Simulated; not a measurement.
# What PBE and PBE0 cost for C4H7CuN2O

C4H7CuN2O has 15 atoms, and is taken here as neutral and with spin multiplicity 3, which need not be its ground state. A run at the PBE0-D4/def2-TZVP level (304 basis functions) finished in 88 s, on 4 threads of an Arm Neoverse V2.

Neighbour distances include: Cu–O 1.79 Å, Cu–C 1.87 Å, C–O 1.37 Å, C–N 1.35 to 1.38 Å. Single points, run with an electronic-structure code. Settings: def2-TZVP (304 functions); unrestricted; no search from other starts. Each run used 4 threads of an Arm Neoverse V2.
- PBE-D4 (started from an earlier run): 14 s; energy −1981.27037 hartree
- r²SCAN-D4 (started from an earlier run): 47 s; energy −1981.70745 hartree
- PBE0-D4: 88 s; energy −1981.26672 hartree

No ratio to PBE-D4 is drawn for r²SCAN-D4 or PBE0-D4, because of different settings or a start from an earlier run.

The PBE0-D4 run was launched with `dft run in.yaml --threads 4 --pin off --events-out ev --progress --plain --max-ram 4787MiB`.

Each time is the wall time of a single run on a shared host, where other jobs can slow it. The program was a development build of December 2026, and later builds may differ in speed. Results belong to these settings; their convergence is not shown here.
